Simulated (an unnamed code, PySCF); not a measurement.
# The cost of calculations on C2H6GeO2S

C2H6GeO2S (SMILES [SH][GeH]1[O]CC[O]1) has 12 atoms, and is taken here as neutral and with spin multiplicity 1. A run at the CCSD(T)/def2-SVP level (136 basis functions) took 13 s in the unnamed code, on 4 threads of an Intel Xeon Platinum 8375C (Ice Lake).

Neighbour distances include: Ge–S 2.22 Å, Ge–O 1.80 Å, C–O 1.42 Å, C–C 1.54 Å. Single points, run with the unnamed code. Each one ran with 4 threads of an Intel Xeon Platinum 8375C (Ice Lake).

| Method | Basis | Energy (hartree) | Correlation energy (hartree) | Wall time | Notes |
| --- | --- | --- | --- | --- | --- |
| MP2 | def2-TZVPP (298 functions) | −2703.25013 | −1.23249 | 5.1 s | 18 frozen orbitals |
| CCSD(T) | def2-SVP (136 functions) | −2702.40489 | −1.06923 | 13 s | 18 frozen orbitals |

No ratio is drawn from the two times, since the runs differ in settings.

Another geometry was used too. Neighbour distances include: Ge–S 2.20 Å, Ge–O 1.82 to 1.85 Å, C–O 1.41 to 1.42 Å, C–C 1.60 Å. TDDFT calculation with polarisability and fields on a grid, run with PySCF 2.14.0 (with in-house routines). Settings: def2-SVPD (199 functions); density fitting; B3LYP (5 singlets and 2 triplets). Result: lowest singlet excitation 5.19 eV, HOMO–LUMO gap 6.15 eV.

Another geometry was used too. Neighbour distances include: Ge–S 2.20 Å, Ge–O 1.79 Å, C–O 1.41 Å, C–C 1.54 Å. Single point, computed with the unnamed code. Settings: def2-SVP (136 functions); no search from other starts. r²SCAN-D4 took 1.2 s on 4 threads of an Intel Xeon Platinum 8375C (Ice Lake). Result: energy −2704.80282 hartree.

The CCSD(T)/def2-SVP run was launched with `dft run input.yaml --threads 4 --pin off --max-ram 7830MiB --events-out events.jsonl --progress --plain --runs-dir runs`.

Each time is the wall time of a single run on a host shared with other jobs, which makes it rough. The times of the unnamed code are those of a development build of December 2026. Unless noted, its times include a search for a lower state from other starts. Results belong to these settings; their convergence is not shown here.
